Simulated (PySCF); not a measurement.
# C5H11As: results and run times by method

C5H11As (SMILES C=CC(C)[AsH]C) has 17 atoms, and is taken here as neutral and with spin multiplicity 1. An NMR calculation at the PBE0/pcSseg-1 level (181 basis functions) needed 32 s in PySCF, on 1 thread of an Arm Neoverse V2. Every run below took under a minute.

Neighbour distances: C–As 1.97 to 2.02 Å, C–C 1.32 to 1.53 Å, As–H 1.51 Å, C–H 1.08 to 1.10 Å. NMR calculations, run with PySCF 2.14.0 (with in-house routines). Settings: density fitting. Hardware for each run: 1 thread of an Arm Neoverse V2.
- LC-ωPBE (3-21G, 89 functions): 13 s; mean C shielding 155.8 ppm, mean H shielding 30.65 ppm, HOMO–LUMO gap 11.68 eV
- PBE0 (pcSseg-1, 181 functions; also field gradients and fields on a grid): 32 s; mean C shielding 119.2 ppm, mean H shielding 29.21 ppm, HOMO–LUMO gap 6.73 eV

No ratio is drawn from the two times, since the runs differ in settings.

Times are wall-clock times, each measured once on a shared host, where other jobs can slow it. Results belong to these settings; their convergence is not shown here.
